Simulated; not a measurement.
# Timings for TaNH: PBE, CCSDT(Q) and more

TaNH has 3 atoms, and is taken here with a charge of +1 and with spin multiplicity 1. A run at the CCSDT(Q)/def2-TZVPP level (101 basis functions) needed 8.5 s, on one NVIDIA H100 GPU and 2 threads of an AMD EPYC 7R13 (Zen 3). Every run below took under a minute.

Neighbour distances: Ta–N 1.71 Å, N–H 1.02 Å. Single points, computed with an electronic-structure code. Settings: core potential.

| Method | Basis | Energy (hartree) | Correlation energy (hartree) | Wall time | Hardware | Notes |
| --- | --- | --- | --- | --- | --- | --- |
| BLYP | def2-TZVPP (101 functions) | −112.02725 | – | 26 s | 1 thread, AMD EPYC 7R13 (Zen 3) | unrestricted |
| PBE | def2-TZVPP (101 functions) | −112.01403 | – | 17 s | 1 thread, AMD EPYC 7R13 (Zen 3) | unrestricted |
| r²SCAN | def2-TZVPP (101 functions) | −112.04153 | – | 34 s | 1 thread, AMD EPYC 7R13 (Zen 3) | unrestricted |
| HF | def2-TZVPP (101 functions) | −111.13766 | – | 6.5 s | 1 thread, AMD EPYC 7R13 (Zen 3) | unrestricted |
| B3LYP | def2-TZVPP (101 functions) | −112.06269 | – | 6.0 s | 1 thread, AMD EPYC 7R13 (Zen 3) | unrestricted |
| PBE0 | def2-TZVPP (101 functions) | −111.96447 | – | 6.0 s | 1 thread, AMD EPYC 7R13 (Zen 3) | unrestricted |
| ωB97M-V | def2-TZVPP (101 functions) | −111.93275 | – | 19 s | 1 thread, AMD EPYC 7R13 (Zen 3) | unrestricted |
| B2PLYP | def2-TZVPP (101 functions) | −111.82566 | – | 11 s | 1 thread, AMD EPYC 7R13 (Zen 3) | 5 frozen orbitals; unrestricted |
| RPA@PBE | def2-TZVPP (101 functions) | −111.62354 | −0.51509 | 23 s | 1 thread, AMD EPYC 7R13 (Zen 3) | 5 frozen orbitals; unrestricted |
| CCSD(T) | def2-TZVPP (101 functions) | −111.47309 | −0.37030 | 6.5 s | 1 thread, AMD EPYC 7R13 (Zen 3) | 5 frozen orbitals |
| CCSD(T) | def2-QZVPP (168 functions) | −111.49386 | −0.38731 | 7.0 s | 1 × NVIDIA H100 + 2 threads, AMD EPYC 7R13 (Zen 3) | 5 frozen orbitals |
| CCSDT(Q) | def2-TZVPP (101 functions) | −111.47495 | −0.37215 | 8.5 s | 1 × NVIDIA H100 + 2 threads, AMD EPYC 7R13 (Zen 3) | 5 frozen orbitals |

No ratio to PBE/def2-TZVPP is drawn for the higher levels, because of different hardware or settings or searches for a lower state. ⟨S²⟩ of the unrestricted determinant reaches 1.00, against 0.00 for a pure spin state. CCSDT(Q)/def2-TZVPP lies 1.86 millihartree below CCSD(T)/def2-TZVPP.

The CCSDT(Q)/def2-TZVPP run was launched with `dft run in.yaml --threads 2 --pin off --events-out ev --progress --plain --max-ram 24576MiB --backend cuda --devices 0, --max-vram 18GiB`.

Times are wall-clock times, each measured once on a shared host, where other jobs can slow it. Other jobs may have used the GPU too. The program was a development build of December 2026, and later builds may differ in speed. Unless noted, its times include a search for a lower state from other starts. Results belong to these settings; their convergence is not shown here.
